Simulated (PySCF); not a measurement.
The cost of calculations on C3H12AlAs

C3H12AlAs (SMILES [H][As+]([H])([AlH3-])C(C)C) has 17 atoms, and is taken here as neutral and with spin multiplicity 1. An NMR calculation at the PBE0/3-21G level (86 basis functions) needed 8.8 s in PySCF, on 1 thread of an Arm Neoverse V1.

Neighbour distances include: Al–As 2.58 Å, C–As 1.98 Å, C–C 1.52 to 1.53 Å, As–H 1.49 to 1.51 Å. NMR calculations, run with PySCF 2.14.0 (with in-house routines). Settings: density fitting. Hardware for each run: 1 thread of an Arm Neoverse V1.

Method   Basis                    Mean C shielding (ppm)  Mean H shielding (ppm)  HOMO–LUMO gap (eV)  Wall time  Notes
HCTH407  pcseg-1 (147 functions)  157.4                   29.09                   4.55                30 s       also field gradients and a triplet excitation
KT2      cc-pVDZ (147 functions)  164.3                   28.82                   4.41                28 s
PBE0     3-21G (86 functions)     182.1                   30.16                   6.80                8.8 s      continuum solvent, chloroform

No ratio to HCTH407/pcseg-1 is drawn for PBE0/3-21G, since the runs differ in settings.

Each time is the wall time of a single run on a shared host, where other jobs can slow it. Results belong to these settings; their convergence is not shown here.
